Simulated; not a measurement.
The cost of calculations on TiN2H6O2

TiN2H6O2 has 11 atoms, and is taken here as neutral and with spin multiplicity 1. A run at the r²SCAN-D4/def2-SVP level (117 basis functions) took 3.3 s, on 2 threads of an Arm Neoverse V2. Every run below took under ten seconds.

Neighbour distances include: Ti–O 1.71 to 2.22 Å, Ti–N 1.93 to 2.68 Å, N–O 1.47 Å, N–N 1.41 Å. Single points, run with an electronic-structure code. Each one ran with 2 threads of an Arm Neoverse V2.

Method     Basis                     Energy (hartree)  HOMO–LUMO gap (eV)  Wall time  Notes
r²SCAN-D4  def2-SVP (117 functions)  −1112.49524       3.16                3.3 s      no search from other starts
HF         STO-3G (44 functions)     −1098.49811       –                   0.28 s

No ratio is drawn from the two times, since the runs differ in settings.

The r²SCAN-D4/def2-SVP run was launched with:
    dft run input.yaml --threads 2 --pin off --max-ram 5220MiB --events-out events.jsonl --progress --plain --runs-dir runs

Each time is the wall time of a single run on a host shared with other jobs, which makes it rough. The program was a development build of December 2026, and later builds may differ in speed. Unless noted, its times include a search for a lower state from other starts. The results hold for the settings shown, and need not be converged.
